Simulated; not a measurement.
# Timings for Si3H4: PBE, CCSD(T) and more

Si3H4 has 7 atoms, and is taken here as neutral and with spin multiplicity 1. A run at the CCSD(T)/def2-TZVPP level (182 basis functions) needed 25 s, on 2 threads of an Arm Neoverse V1. Every run below took under a minute.

Neighbour distances: Si–Si 2.11 to 2.34 Å, Si–H 1.48 to 1.72 Å. Single points, computed with an electronic-structure code. Settings: def2-TZVPP (182 functions). Hardware for each run: 2 threads of an Arm Neoverse V1.

| Method | Energy (hartree) | Correlation energy (hartree) | HOMO–LUMO gap (eV) | Wall time | Notes |
| --- | --- | --- | --- | --- | --- |
| PBE-D4 | −870.37305 | – | – | 2.0 s |  |
| r²SCAN-D4 | −870.73093 | – | – | 4.7 s |  |
| B3LYP-D4 | −870.88565 | – | – | 2.6 s |  |
| PBE0-D4 | −870.44916 | – | 3.85 | 3.3 s |  |
| ωB97M-V | −870.73559 | – | – | 11 s |  |
| CCSD(T) | −869.46574 | −0.42573 | – | 25 s | 15 frozen orbitals |

On like hardware and at like settings, r²SCAN-D4 took about 2.4 times as long as PBE-D4, ωB97M-V about 5.5 times and CCSD(T) about 12 times.

The CCSD(T) run was launched with `dft run in.yaml --threads 2 --pin off --events-out ev --progress --plain --max-ram 4352MiB`.

Each time is the wall time of a single run on a shared host, where other jobs can slow it. The program was a development build of December 2026, and later builds may differ in speed. Unless noted, its times include a search for a lower state from other starts. Results belong to these settings; their convergence is not shown here.
